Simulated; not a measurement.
# What PBE and HSE06 cost for ScSn7O15

The system is a supercell of composition ScSn7O15. A run at the HSE06 level (23 atoms, 1×1×1 shifted k mesh) took 16 s, on 8 threads of an AMD EPYC 9R45 (Zen 5), building on an earlier run. Every run below took under a minute.

Cell: 23 atoms, edges of 6.827, 6.827 and 6.476 Å, angles of 90°, 13.12 Å³ per atom. Single points with forces, run with an electronic-structure code. Settings: a 1×1×1 shifted k mesh; spin-polarised; total moment held. Each one ran with 8 threads of an AMD EPYC 9R45 (Zen 5).
- PBE (plane waves to 550 eV with PAW (an earlier set)): 2.1 s; gap 0.57 eV, largest force 0.024 eV/Å, net moment 1.00 μB
- r²SCAN (plane waves to 500 eV with PAW (an earlier set)): 4.2 s; gap 0.94 eV, largest force 0.281 eV/Å, net moment 1.00 μB
- HSE06 (plane waves to 420 eV with PAW (an earlier set); started from an earlier run; also populations, field gradients and analysis of states): 16 s; gap 1.57 eV, largest force 0.380 eV/Å, net moment 1.00 μB

No ratio to PBE is drawn for r²SCAN or HSE06, since the runs differ in settings. At one k point in this cell, the results of HSE06 may be off.

The HSE06 run was launched with `dft run input.yaml --threads 8 --pin off --max-ram 19783MiB --backend cpu --events-out ev --progress --plain --runs-dir out`.

Each time is the wall time of a single run on a host shared with other jobs, which makes it rough. The program was a development build of December 2026, and later builds may differ in speed. With spin, its times can include a search for a lower state. Gaps lie between the cell's highest filled and lowest empty level on the k mesh. The 1×1×1 mesh is coarse, and a denser one would cost more. Results belong to these settings; their convergence is not shown here.
